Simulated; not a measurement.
C4H6BrClO at 2 levels of theory: results, times and hardware

C4H6BrClO (SMILES ClCC1(Br)COC1) has 13 atoms, and is taken here as neutral and with spin multiplicity 1. A run at the r²SCAN-D4/def2-SVP level (150 basis functions) finished in 1.9 s, on 4 threads of an Arm Neoverse V2.

Neighbour distances include: C–Br 1.96 Å, C–Cl 1.79 Å, C–O 1.43 Å, C–C 1.51 to 1.53 Å. Single points, computed with an electronic-structure code. Each one ran with 4 threads of an Arm Neoverse V2.

Method     Basis                     Energy (hartree)  Wall time  Notes
r²SCAN-D4  def2-SVP (150 functions)  −3264.77988       1.9 s      no search from other starts
HF         STO-3G (58 functions)     −3226.19539       0.22 s

No cost ratio is given, since the runs differ in settings.

The r²SCAN-D4/def2-SVP run was launched with:
    dft run input.yaml --threads 4 --pin off --max-ram 7830MiB --events-out events.jsonl --progress --plain --runs-dir runs

Times are wall-clock times, each measured once on a shared host, where other jobs can slow it. The program was a development build of December 2026, and later builds may differ in speed. Unless noted, its times include a search for a lower state from other starts. The results hold for the settings shown, and need not be converged.
